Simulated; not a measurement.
C2H4GaO at 2 levels of theory: results, times and hardware

C2H4GaO (SMILES C=[CH][Ga][OH]) has 8 atoms, and is taken here as neutral and with spin multiplicity 2. A run at the r²SCAN-D4/def2-SVP level (94 basis functions) took 5.4 s, on 2 threads of an Intel Xeon at 2.5 GHz (Skylake/Cascade Lake). Every run below took under a minute.

Neighbour distances include: Ga–O 1.73 Å, Ga–C 2.23 Å, C–C 1.31 Å, O–H 0.95 Å. Single points, run with an electronic-structure code. Settings: unrestricted. Hardware for each run: 2 threads of an Intel Xeon at 2.5 GHz (Skylake/Cascade Lake).

Method     Basis                    Energy (hartree)  Wall time  Notes
r²SCAN-D4  def2-SVP (94 functions)  −2078.18371       5.4 s      no search from other starts
HF         STO-3G (37 functions)    −2051.87457       14 s

No ratio is drawn from the two times, since the runs differ in settings. ⟨S²⟩ of the unrestricted determinant reaches 0.99, against 0.75 for a pure spin state.

The r²SCAN-D4/def2-SVP run was launched with:
    dft run input.yaml --threads 2 --pin off --max-ram 4350MiB --events-out events.jsonl --progress --plain --runs-dir runs

Times are wall-clock times, each measured once on a host shared with other jobs, which makes it rough. The program was a development build of December 2026, and later builds may differ in speed. Unless noted, its times include a search for a lower state from other starts. The results hold for the settings shown, and need not be converged.
